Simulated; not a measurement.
# What r²SCAN and CCSD(T) cost for CH8BN2

CH8BN2 (SMILES [CH2]N[BH2-][NH3+]) has 12 atoms, and is taken here as neutral and with spin multiplicity 2. A run at the CCSD(T)/def2-SVP level (96 basis functions) finished in 26 s, on 2 threads of an Arm Neoverse V1. Every run below took under a minute.

Neighbour distances include: C–N 1.38 Å, B–N 1.50 to 1.69 Å, N–H 1.01 to 1.03 Å, C–H 1.09 to 1.10 Å. Single points, computed with an electronic-structure code. Settings: unrestricted. Each run used 2 threads of an Arm Neoverse V1.
- MP2 (def2-TZVPP, 236 functions; 4 frozen orbitals): 6.9 s; energy −176.87804 hartree, correlation energy −0.71827 hartree
- CCSD(T) (def2-SVP, 96 functions; 4 frozen orbitals): 26 s; energy −176.60800 hartree, correlation energy −0.64940 hartree

No cost ratio is given, since the runs differ in settings.

Another geometry was used too. Neighbour distances include: C–N 1.38 Å, B–N 1.46 to 1.78 Å, N–H 1.01 Å, C–H 1.08 Å. Single point, run with an electronic-structure code. Settings: def2-SVP (96 functions); unrestricted; no search from other starts. r²SCAN-D4 took 2.8 s on 2 threads of an Arm Neoverse V1. Result: energy −177.00900 hartree.

The CCSD(T)/def2-SVP run was launched with `dft run input.yaml --threads 2 --pin off --max-ram 4350MiB --events-out events.jsonl --progress --plain --runs-dir runs`.

Times are wall-clock times, each measured once on a host shared with other jobs, which makes it rough. The times of the program are those of a development build of December 2026. Unless noted, its times include a search for a lower state from other starts. The results hold for the settings shown, and need not be converged.
